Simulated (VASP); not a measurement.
# How long does r²SCAN take for GaH?

The system is a crystal of composition GaH. A run at the r²SCAN level (4 atoms, 12×10×6 k mesh) finished in 8.2 min in VASP, with 1 MPI rank on an Intel Xeon.

Cell: 4 atoms, space group Pmmn, edges of 2.826, 3.879 and 5.711 Å, angles of 90°, 15.65 Å³ per atom. Single points with forces and stress, run with VASP 6.6.1. Settings: a 12×10×6 k mesh; no spin polarisation.

| Method | Basis | Gap (eV) | Pressure (GPa) | Largest force (eV/Å) | Wall time | Hardware | Notes |
| --- | --- | --- | --- | --- | --- | --- | --- |
| PBE | PAW (Ga_d, H), 520 eV | none | 0.0 | 0.005 | 63 s | 1 MPI rank, Intel Xeon 6975P-C (Granite Rapids) |  |
| r²SCAN | PAW (Ga_d, H), 550 eV | none | −2.1 | 0.099 | 8.2 min | 1 MPI rank, Intel Xeon | also fields on a grid |

No cost ratio is given, since the runs differ in hardware and settings. The time of r²SCAN includes a first step with PBE, which took 1.9 min.

Each step of the r²SCAN run was launched with `mpirun -np 1 vasp_std > vasp.out`.

Each time is the wall time of a single run on a shared host, where other jobs can slow it. Results belong to these settings; their convergence is not shown here.
